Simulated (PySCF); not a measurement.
# Timings for C4H5BFS: ωB97X and PBE0

C4H5BFS (SMILES F[BH2-]c1ccsc1) has 12 atoms, and is taken here with a charge of −1 and with spin multiplicity 1. An NMR calculation at the PBE0/pcSseg-1 level (151 basis functions) finished in 11 s in PySCF, on 1 thread of an Intel Xeon 6975P-C (Granite Rapids). Every run below took under a minute.

Neighbour distances include: C–S 1.72 to 1.74 Å, B–F 1.46 Å, C–C 1.37 to 1.44 Å, B–C 1.63 Å. NMR calculation, run with PySCF 2.14.0 (with in-house routines). Settings: pcSseg-1 (151 functions); density fitting. PBE0 took 11 s on 1 thread of an Intel Xeon 6975P-C (Granite Rapids). Result: mean C shielding 44.2 ppm, mean H shielding 25.73 ppm, HOMO–LUMO gap 5.52 eV.

The geometry is the same as above. Single point, run with PySCF 2.14.0 (with in-house routines). Settings: ma-def2-SVP (155 functions); density fitting. ωB97X-D3(BJ) took 6.2 s on 1 thread of an Intel Xeon 6975P-C (Granite Rapids). Result: energy −678.19940 hartree, HOMO–LUMO gap 8.78 eV.

Each time is the wall time of a single run on a host shared with other jobs, which makes it rough. Results belong to these settings; their convergence is not shown here.
